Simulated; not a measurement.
# What PBE and HSE06 cost for Si63C63Se

The system is a supercell of composition Si63C63Se with a charge of +2 per cell. A run at the HSE06 level (127 atoms, 1×1×1 shifted k mesh) took 1.7 min, on one NVIDIA H100 GPU and 4 threads of an AMD EPYC 7R13 (Zen 3), building on an earlier run. Every run below took under five minutes.

Cell: 127 atoms, edges of 12.388 Å, angles of 60°, 10.58 Å³ per atom. Single points with forces, computed with an electronic-structure code. Settings: spin-polarised; total moment held. Each one ran with one NVIDIA H100 GPU and 4 threads of an AMD EPYC 7R13 (Zen 3).

| Method | Basis | k mesh | Gap (eV) | Largest force (eV/Å) | Net moment (μB) | Wall time | Notes |
| --- | --- | --- | --- | --- | --- | --- | --- |
| PBE | PAW (an earlier set), 420 eV | 2×2×2 shifted | 0.04 | 0.153 | 2.00 | 28 s | started from an earlier run; also populations, field gradients and analysis of states |
| r²SCAN | PAW (an earlier set), 500 eV | 2×2×2 shifted | 0.04 | 0.431 | 2.00 | 12 s |  |
| HSE06 | PAW (an earlier set), 420 eV | 1×1×1 shifted | – | 0.816 | – | 1.7 min | started from an earlier run; also populations, field gradients and analysis of states |

No ratio to PBE is drawn for r²SCAN or HSE06, since the runs differ in settings. At one k point in this cell, the results of HSE06 may be off.

Times are wall-clock times, each measured once on a host shared with other jobs, which makes it rough. Other jobs may have used the GPU too. The times of the program are those of a development build of December 2026. With spin, its times can include a search for a lower state. Gaps lie between the cell's highest filled and lowest empty level on the k mesh. The results hold for the settings shown, and need not be converged.
